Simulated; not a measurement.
# SmH12O6 at 3 levels of theory: results, times and hardware

SmH12O6 has 19 atoms, and is taken here with a charge of +2 and with spin multiplicity 7, which need not be its ground state. A run at the PBE0-D4/def2-TZVP level (351 basis functions) needed 1.7 min, on 4 threads of an Intel Xeon, building on an earlier run.

Neighbour distances: Sm–O 2.40 to 2.42 Å, O–H 0.99 Å. Single points, run with an electronic-structure code. Settings: def2-TZVP (351 functions); unrestricted; no search from other starts; core potential; started from an earlier run. Each one ran with 4 threads of an Intel Xeon.
- PBE-D4: 73 s; energy −1115.99439 hartree
- BHLYP-D4: 2.8 min; energy −1115.97956 hartree
- PBE0-D4: 1.7 min; energy −1115.92638 hartree

No ratio to PBE-D4 is drawn for BHLYP-D4 or PBE0-D4, because of a start from an earlier run.

The PBE0-D4 run was launched with `dft run in.yaml --threads 4 --pin off --events-out ev --progress --plain --max-ram 9574MiB`.

Each time is the wall time of a single run on a shared host, where other jobs can slow it. The program was a development build of December 2026, and later builds may differ in speed. The results hold for the settings shown, and need not be converged.
